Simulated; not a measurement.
# Ga2As3 at 2 levels of theory: results, times and hardware

The system is a crystal of composition Ga2As3. A run at the r²SCAN level (10 atoms, 12×12×2 k mesh) needed 45 s, on 1 thread of an Intel Xeon 6975P-C (Granite Rapids). Every run below took under five minutes.

Cell: 10 atoms, space group P-3m1, edges of 4.087, 4.087 and 16.683 Å, angles of 90°, 90° and 120°, 24.13 Å³ per atom. Single points with forces and stress, computed with an electronic-structure code. Settings: a 12×12×2 k mesh; no spin polarisation. Each one ran with 1 thread of an Intel Xeon 6975P-C (Granite Rapids).
- PBE (plane waves to 420 eV with PAW; also bands on a path, DOS, Bader charges and populations): 3.0 min; no gap, pressure 0.0 GPa, largest force 0.003 eV/Å
- r²SCAN (plane waves to 500 eV with PAW): 45 s; no gap, pressure −2.4 GPa, largest force 0.271 eV/Å

No ratio is drawn from the two times, since the runs differ in settings.

The r²SCAN run was launched with `dft run input.yaml --threads 1 --pin off --max-ram 2560MiB --backend cpu --events-out ev --progress --plain --runs-dir out`.

Each time is the wall time of a single run on a host shared with other jobs, which makes it rough. The times of the program are those of a development build of December 2026. The results hold for the settings shown, and need not be converged.
